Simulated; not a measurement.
# How long does PBE0 take for Al15As14H36?

Al15As14H36 has 65 atoms, and is taken here with a charge of −1 and with spin multiplicity 3, which need not be its ground state. A run at the PBE0-D4/def2-SVP level (898 basis functions) took 39 s, on one NVIDIA H100 GPU and 11 threads of an AMD EPYC 7R13 (Zen 3).

Neighbour distances: Al–As 2.43 to 2.68 Å, Al–Al 3.01 Å, As–H 1.52 to 1.54 Å, Al–H 1.60 to 1.68 Å. Single points, run with an electronic-structure code. Settings: def2-SVP (898 functions); unrestricted; no search from other starts; density fitting. Hardware for each run: one NVIDIA H100 GPU and 11 threads of an AMD EPYC 7R13 (Zen 3).
- PBE-D4 (started from an earlier run): 24 s; energy −34949.55772 hartree
- PBE0-D4: 39 s; energy −34950.88828 hartree

No cost ratio is given, since the runs differ in settings.

The PBE0-D4 run was launched with `dft run in.yaml --threads 11 --pin off --events-out ev --progress --plain --max-ram 174080MiB --backend cuda --devices 0, --max-vram 75GiB`.

Each time is the wall time of a single run on a host shared with other jobs, which makes it rough. The program was a development build of December 2026, and later builds may differ in speed. Results belong to these settings; their convergence is not shown here.
